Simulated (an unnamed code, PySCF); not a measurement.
# How long does ωB97X-D take for C4H5FN2?

C4H5FN2 (SMILES Cc1cn[nH]c1F) has 12 atoms, and is taken here as neutral and with spin multiplicity 1. A TDDFT calculation at the ωB97X-D/def2-SVPD level (183 basis functions) took 55 s in PySCF, on 1 thread of an Intel Xeon at 2.5 GHz.

Neighbour distances include: C–F 1.33 Å, N–N 1.33 Å, C–N 1.32 to 1.35 Å, C–C 1.38 to 1.49 Å. Single points, run with the unnamed code. Each run used 2 threads of an Intel Xeon at 2.7 GHz.

| Method | Basis | Energy (hartree) | Notes |
| --- | --- | --- | --- |
| r²SCAN-D4 | def2-SVP (123 functions) | −364.28819 | no search from other starts |
| HF | STO-3G (40 functions) | −358.01287 |  |

Another geometry was used too. Neighbour distances include: C–F 1.32 Å, N–N 1.33 Å, C–N 1.32 to 1.35 Å, C–C 1.38 to 1.49 Å. TDDFT calculation with polarisability, computed with PySCF 2.14.0 (with in-house routines). Settings: def2-SVPD (183 functions); density fitting; continuum solvent, chloroform. ωB97X-D (6 singlets) took 55 s on 1 thread of an Intel Xeon at 2.5 GHz. Result: lowest singlet excitation 6.62 eV, HOMO–LUMO gap 11.07 eV.

The r²SCAN-D4/def2-SVP run was launched with `dft run input.yaml --threads 2 --pin off --max-ram 4350MiB --events-out events.jsonl --progress --plain --runs-dir runs`.

Times are wall-clock times, each measured once on a shared host, where other jobs can slow it. The unnamed code was a development build of December 2026. Results belong to these settings; their convergence is not shown here.
